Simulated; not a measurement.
# Timings for AlSnSi2H7: BLYP, CCSD(T) and more

AlSnSi2H7 (SMILES [SnH3][Al]1[SiH2][SiH2]1) has 11 atoms, and is taken here as neutral and with spin multiplicity 1. A run at the CCSD(T)/def2-TZVPP level (274 basis functions) needed 2.8 min, on 4 threads of an Arm Neoverse V2. Every run below took under five minutes.

Neighbour distances include: Al–Sn 2.66 Å, Si–Si 2.33 Å, Al–Si 2.42 Å, Sn–H 1.71 Å. Single points, run with an electronic-structure code. Settings: core potential. Each run used 4 threads of an Arm Neoverse V2.

| Method | Basis | Energy (hartree) | Correlation energy (hartree) | HOMO–LUMO gap (eV) | Dipole (D) | Wall time | Notes |
| --- | --- | --- | --- | --- | --- | --- | --- |
| BLYP-D4 | def2-TZVPP (274 functions) | −1039.83223 | – | 2.10 | – | 2.4 s |  |
| revPBE-D4 | def2-TZVPP (274 functions) | −1039.78913 | – | 2.11 | – | 2.1 s |  |
| B97M-V | def2-TZVPP (274 functions) | −1039.69330 | – | 2.34 | – | 9.5 s |  |
| r²SCAN-D4 | def2-TZVPP (274 functions) | −1039.88884 | – | 2.39 | 0.67 | 4.9 s | also forces |
| BHLYP-D4 | def2-TZVPP (274 functions) | −1039.82242 | – | 5.33 | – | 3.7 s |  |
| HSE06-D4 | def2-TZVPP (274 functions) | −1039.52096 | – | 2.93 | – | 3.9 s |  |
| PBE0-D4 | def2-TZVPP (274 functions) | −1039.54298 | – | 3.68 | – | 3.4 s |  |
| PBE-QIDH | def2-TZVPP (274 functions) | −1039.07065 | – | – | – | 6.5 s | 19 frozen orbitals |
| MP2 | def2-QZVPP (502 functions) | −1038.08025 | −0.89035 | – | – | 20 s | 19 frozen orbitals |
| RPA@PBE | def2-TZVPP (274 functions) | −1038.23981 | −1.14577 | – | – | 6.0 s | 19 frozen orbitals |
| CCSD(T) | def2-TZVPP (274 functions) | −1037.90376 | −0.73905 | – | – | 2.8 min | 19 frozen orbitals |

With matching settings and hardware, PBE-QIDH/def2-TZVPP took about 2.7 times as long as BLYP-D4/def2-TZVPP, RPA@PBE/def2-TZVPP about 2.5 times and CCSD(T)/def2-TZVPP about 69 times. No ratio to BLYP-D4/def2-TZVPP is drawn for r²SCAN-D4/def2-TZVPP or MP2/def2-QZVPP, since the runs differ in settings.

The CCSD(T)/def2-TZVPP run was launched with `dft run in.yaml --threads 4 --pin off --events-out ev --progress --plain --max-ram 10444MiB`.

Times are wall-clock times, each measured once on a host shared with other jobs, which makes it rough. The times of the program are those of a development build of December 2026. Unless noted, its times include a search for a lower state from other starts. Results belong to these settings; their convergence is not shown here.
